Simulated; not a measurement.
# CH8BFNSi: results and run times by method

CH8BFNSi (SMILES B[NH2+][SiH](C)F) has 13 atoms, and is taken here with a charge of +1 and with spin multiplicity 1. A run at the r²SCAN-D4/def2-SVP level (114 basis functions) needed 2.9 s, on 2 threads of an AMD EPYC 7R43 (Zen 3).

Neighbour distances include: Si–F 1.59 Å, Si–N 1.95 Å, Si–C 1.87 Å, B–N 1.47 Å. Single points, run with an electronic-structure code. Hardware for each run: 2 threads of an AMD EPYC 7R43 (Zen 3).

| Method | Basis | Energy (hartree) | HOMO–LUMO gap (eV) | Wall time | Notes |
| --- | --- | --- | --- | --- | --- |
| r²SCAN-D4 | def2-SVP (114 functions) | −511.28268 | 6.28 | 2.9 s | no search from other starts |
| HF | STO-3G (37 functions) | −503.74548 | – | 0.45 s |  |

No cost ratio is given, since the runs differ in settings.

The r²SCAN-D4/def2-SVP run was launched with `dft run input.yaml --threads 2 --pin off --max-ram 4350MiB --events-out events.jsonl --progress --plain --runs-dir runs`.

Times are wall-clock times, each measured once on a host shared with other jobs, which makes it rough. The times of the program are those of a development build of December 2026. Unless noted, its times include a search for a lower state from other starts. Results belong to these settings; their convergence is not shown here.
